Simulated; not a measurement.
# Timings for CH5ClSi: PBE, PBE0 and more

CH5ClSi has 8 atoms, and is taken here as neutral and with spin multiplicity 3, which need not be its ground state. A run at the PBE0-D4/def2-TZVP level (135 basis functions) needed 6.5 s, on 4 threads of an Arm Neoverse V2. Every run below took under a minute.

Neighbour distances: Si–Cl 2.06 Å, Si–C 1.86 Å, Si–H 1.48 Å, C–H 1.09 Å. Single points, computed with an electronic-structure code. Settings: def2-TZVP (135 functions); unrestricted; no search from other starts. Hardware for each run: 4 threads of an Arm Neoverse V2.

| Method | Energy (hartree) | Wall time | Notes |
| --- | --- | --- | --- |
| PBE-D4 | −790.25262 | 4.1 s | started from an earlier run |
| r²SCAN-D4 | −790.55708 | 12 s | started from an earlier run |
| PBE0-D4 | −790.31300 | 6.5 s |  |

No ratio to PBE-D4 is drawn for r²SCAN-D4 or PBE0-D4, because of different settings or a start from an earlier run.

The PBE0-D4 run was launched with `dft run in.yaml --threads 4 --pin off --events-out ev --progress --plain --max-ram 3916MiB`.

Each time is the wall time of a single run on a host shared with other jobs, which makes it rough. The program was a development build of December 2026, and later builds may differ in speed. The results hold for the settings shown, and need not be converged.
